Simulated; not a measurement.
# How long does CCSD(T) take for CH7AlN2O?

CH7AlN2O has 12 atoms, and is taken here as neutral and with spin multiplicity 1. A run at the CCSD(T)/def2-TZVPP level (264 basis functions) needed 2.6 min, on 4 threads of an Arm Neoverse V2. Every run below took under five minutes.

Neighbour distances include: Al–O 1.72 Å, Al–N 1.78 to 1.99 Å, Al–C 1.94 Å, C–N 1.54 Å. Single points, computed with an electronic-structure code. Each run used 4 threads of an Arm Neoverse V2.

| Method | Basis | Energy (hartree) | Correlation energy (hartree) | HOMO–LUMO gap (eV) | Dipole (D) | Wall time | Notes |
| --- | --- | --- | --- | --- | --- | --- | --- |
| PBE-D4 | def2-TZVPP (264 functions) | −469.27921 | – | 4.72 | 1.91 | 2.2 s | also forces |
| r²SCAN-D4 | def2-TZVPP (264 functions) | −469.53598 | – | 5.63 | 1.89 | 3.6 s | also forces |
| PBE0-D4 | def2-TZVPP (264 functions) | −469.31536 | – | 6.91 | – | 2.5 s |  |
| ωB97M-V | def2-TZVPP (264 functions) | −469.57931 | – | 10.66 | 1.83 | 9.5 s | also forces |
| ωB97X-V | def2-TZVPP (264 functions) | −469.56986 | – | 11.21 | – | 6.5 s |  |
| B2PLYP | def2-TZVPP (264 functions) | −469.39568 | – | – | – | 4.7 s | 9 frozen orbitals |
| MP2 | def2-QZVPP (508 functions) | −468.84269 | −0.99635 | – | – | 28 s | 9 frozen orbitals |
| CCSD(T) | def2-TZVPP (264 functions) | −468.82282 | −0.99534 | – | – | 2.6 min | 9 frozen orbitals |

On like hardware and at like settings, r²SCAN-D4/def2-TZVPP took about 1.6 times as long as PBE-D4/def2-TZVPP, and ωB97M-V/def2-TZVPP about 4.3 times. No ratio to PBE-D4/def2-TZVPP is drawn for the other higher levels, since the runs differ in settings.

The CCSD(T)/def2-TZVPP run was launched with `dft run in.yaml --threads 4 --pin off --events-out ev --progress --plain --max-ram 10444MiB`.

Times are wall-clock times, each measured once on a host shared with other jobs, which makes it rough. The times of the program are those of a development build of December 2026. Unless noted, its times include a search for a lower state from other starts. The results hold for the settings shown, and need not be converged.
